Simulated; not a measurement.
# CH6ClGaSn: results and run times by method

CH6ClGaSn has 10 atoms, and is taken here as neutral and with spin multiplicity 1. A run at the r²SCAN-D4/def2-SVP level (120 basis functions) needed 1.8 s, on 2 threads of an Intel Xeon 6975P-C (Granite Rapids).

Neighbour distances: Ga–Sn 3.14 Å, Sn–Cl 2.85 Å, C–Cl 1.74 Å, C–H 1.09 Å. No bond of normal length joins CH3ClGaSn, H, H and H, which come within 2.19 Å. Single points, run with an electronic-structure code. Each one ran with 2 threads of an Intel Xeon 6975P-C (Granite Rapids).
- r²SCAN-D4 (def2-SVP, 120 functions; no search from other starts; core potential): 1.8 s; energy −2640.57975 hartree, HOMO–LUMO gap 3.27 eV
- HF (STO-3G, 65 functions): 8.4 s; energy −8359.33857 hartree

No ratio is drawn from the two times, since the runs differ in settings.

The r²SCAN-D4/def2-SVP run was launched with `dft run input.yaml --threads 2 --pin off --max-ram 4350MiB --events-out events.jsonl --progress --plain --runs-dir runs`.

Times are wall-clock times, each measured once on a host shared with other jobs, which makes it rough. The times of the program are those of a development build of December 2026. Unless noted, its times include a search for a lower state from other starts. The results hold for the settings shown, and need not be converged.
